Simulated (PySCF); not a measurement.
# PbF2: results and run times by method

PbF2 has 3 atoms, and is taken here with a charge of +2 and with spin multiplicity 1. A run at the TPSSh level (54 basis functions) needed 1.3 s in PySCF, on 2 threads of an Arm Neoverse V2, building on an earlier run. Every run below took under ten seconds.

Neighbour distances: Pb–F 1.94 Å. Single points with forces, computed with PySCF 2.14.0. Settings: Pb def2-SVP with ECP60, F def2-SVP (54 functions); density fitting; started from an earlier run. Each run used 2 threads of an Arm Neoverse V2.
- TPSSh: 1.3 s; energy −391.31473 hartree, HOMO–LUMO gap 3.70 eV
- ωB97X: 1.2 s; energy −391.35231 hartree, HOMO–LUMO gap 9.94 eV

No cost ratio is given, because of a start from an earlier run.

The TPSSh run was launched with `OMP_NUM_THREADS=2 python run.py`.

Each time is the wall time of a single run on a shared host, where other jobs can slow it. Results belong to these settings; their convergence is not shown here.
